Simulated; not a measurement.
The cost of calculations on C9H13CuO2

C9H13CuO2 has 25 atoms, and is taken here as neutral and with spin multiplicity 1. A run at the MP2/def2-SVP level (250 basis functions) took 4.1 s, on 4 threads of an AMD EPYC 9R45 (Zen 5), building on an earlier run. Every run below took under a minute.

Neighbour distances include: Cu–O 1.95 Å, Cu–C 1.96 Å, C–O 1.28 Å, C–C 1.27 to 1.52 Å. Single points, computed with an electronic-structure code. Settings: no search from other starts. Each run used 4 threads of an AMD EPYC 9R45 (Zen 5).

Method     Basis                      Energy (hartree)  Correlation energy (hartree)  HOMO–LUMO gap (eV)  Wall time  Notes
LDA        def2-TZVP (464 functions)  −2134.89446       –                             3.26                3.0 s      started from an earlier run
revPBE-D4  def2-TZVP (464 functions)  −2141.79976       –                             3.28                4.6 s      started from an earlier run
r²SCAN-D4  def2-TZVP (464 functions)  −2141.69063       –                             3.60                8.0 s      started from an earlier run
HF         STO-3G (86 functions)      −2112.10822       –                             7.73                0.80 s
PBE0-D4    def2-TZVP (464 functions)  −2141.14820       –                             5.38                12 s       started from an earlier run
MP2        def2-SVP (250 functions)   −2138.36733       −1.94766                      –                   4.1 s      20 frozen orbitals; started from an earlier run

No ratio to LDA/def2-TZVP is drawn for r²SCAN-D4/def2-TZVP, PBE0-D4/def2-TZVP or MP2/def2-SVP, because of different settings or a start from an earlier run.

The MP2/def2-SVP run was launched with:
    dft run in.yaml --threads 4 --pin off --events-out ev --progress --plain --max-ram 6963MiB

Each time is the wall time of a single run on a shared host, where other jobs can slow it. The program was a development build of December 2026, and later builds may differ in speed. The results hold for the settings shown, and need not be converged.
